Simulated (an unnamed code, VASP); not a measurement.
Th: results and run times by method

The system is a crystal of composition Th. A run at the r²SCANh level (1 atom, 6×6×6 k mesh) finished in 98 min in VASP, with 1 MPI rank on an Intel Xeon Platinum 8375C (Ice Lake).

Cell: 1 atom, space group Im-3m, edges of 3.559 Å, angles of 109.5°, 34.71 Å³ per atom. Single points, run with VASP 6.6.1. Settings: no spin polarisation.

Method   Basis             k mesh  Gap (eV)  Pressure (GPa)  Wall time  Hardware
PBE      PAW (Th), 520 eV  9×9×9   none      −3.3            19 s       1 MPI rank, Intel Xeon Platinum 8488C (Sapphire Rapids)
r²SCAN   PAW (Th), 800 eV  9×9×9   none      −3.1            1.9 min    1 MPI rank, Intel Xeon Platinum 8375C (Ice Lake)
r²SCANh  PAW (Th), 800 eV  6×6×6   none      −2.6            98 min     1 MPI rank, Intel Xeon Platinum 8375C (Ice Lake)

No ratio to PBE is drawn for r²SCAN or r²SCANh, since the runs differ in hardware and settings. The times of r²SCAN and r²SCANh include a first step with PBE, which took 26 s and 17 s.

The cell is the same as above. Single points with forces and stress, run with the unnamed code.

Method              Basis                                                  k mesh    Gap (eV)  Pressure (GPa)  Notes
LDA                 all-electron LAPW                                      14×14×14  none      −7.5            no spin polarisation; also bands on a path
r²SCAN              PAW, 500 eV                                            10×10×10  none      −3.0            no spin polarisation
r²SCANh-D3(BJ)+SOC  fully relativistic norm-conserving potentials, 960 eV  7×7×7     none      −2.4            noncollinear spin; also DOS

No ratio to LDA is drawn for r²SCAN or r²SCANh-D3(BJ)+SOC, since the runs differ in hardware and settings.

Each step of the r²SCANh run was launched with:
    mpirun -np 1 vasp_std > vasp.out

Times are wall-clock times, each measured once on a shared host, where other jobs can slow it. Some runs may not have reached the lowest state. The results hold for the settings shown, and need not be converged.
